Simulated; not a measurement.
# Timings for CH6GaSi2: PBE0, CCSD(T) and more

CH6GaSi2 has 10 atoms, and is taken here with a charge of +1 and with spin multiplicity 1. A run at the CCSD(T)/def2-SVP level (112 basis functions) took 31 s, on 2 threads of an AMD EPYC (Zen 3). Every run below took under a minute.

Neighbour distances include: Ga–Si 2.82 Å, Si–Si 2.51 Å, Si–C 1.85 to 1.91 Å, Si–H 1.48 to 1.71 Å. Single points, run with an electronic-structure code. Each run used 2 threads of an AMD EPYC (Zen 3).

| Method | Basis | Energy (hartree) | Correlation energy (hartree) | HOMO–LUMO gap (eV) | Wall time | Notes |
| --- | --- | --- | --- | --- | --- | --- |
| PBE0 | def2-TZVPD (231 functions) | −2544.76873 | – | 4.19 | 33 s | also forces |
| MP2 | def2-TZVPP (247 functions) | −2542.85993 | −0.59860 | – | 30 s | 20 frozen orbitals |
| CCSD(T) | def2-SVP (112 functions) | −2542.34395 | −0.58309 | – | 31 s | 20 frozen orbitals |

No ratio to PBE0/def2-TZVPD is drawn for MP2/def2-TZVPP or CCSD(T)/def2-SVP, since the runs differ in settings.

The CCSD(T)/def2-SVP run was launched with `dft run input.yaml --threads 2 --pin off --max-ram 4350MiB --events-out events.jsonl --progress --plain --runs-dir runs`.

Each time is the wall time of a single run on a host shared with other jobs, which makes it rough. The times of the program are those of a development build of December 2026. Unless noted, its times include a search for a lower state from other starts. Results belong to these settings; their convergence is not shown here.
